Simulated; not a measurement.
# Timings for C4H7Al: HF and r²SCAN

C4H7Al (SMILES [AlH2][CH]=C1CC1) has 12 atoms, and is taken here as neutral and with spin multiplicity 1. A run at the r²SCAN-D4/def2-SVP level (109 basis functions) finished in 1.6 s, on 2 threads of an Arm Neoverse V2. Every run below took under ten seconds.

Neighbour distances: Al–C 1.97 Å, C–C 1.33 to 1.52 Å, Al–H 1.55 Å, C–H 1.08 to 1.10 Å. Single points, computed with an electronic-structure code. Each run used 2 threads of an Arm Neoverse V2.
- r²SCAN-D4 (def2-SVP, 109 functions; no search from other starts): 1.6 s; energy −398.66191 hartree
- HF (STO-3G, 36 functions): 0.12 s; energy −392.61566 hartree

No ratio is drawn from the two times, since the runs differ in settings.

The r²SCAN-D4/def2-SVP run was launched with `dft run input.yaml --threads 2 --pin off --max-ram 4350MiB --events-out events.jsonl --progress --plain --runs-dir runs`.

Each time is the wall time of a single run on a host shared with other jobs, which makes it rough. The program was a development build of December 2026, and later builds may differ in speed. Unless noted, its times include a search for a lower state from other starts. The results hold for the settings shown, and need not be converged.
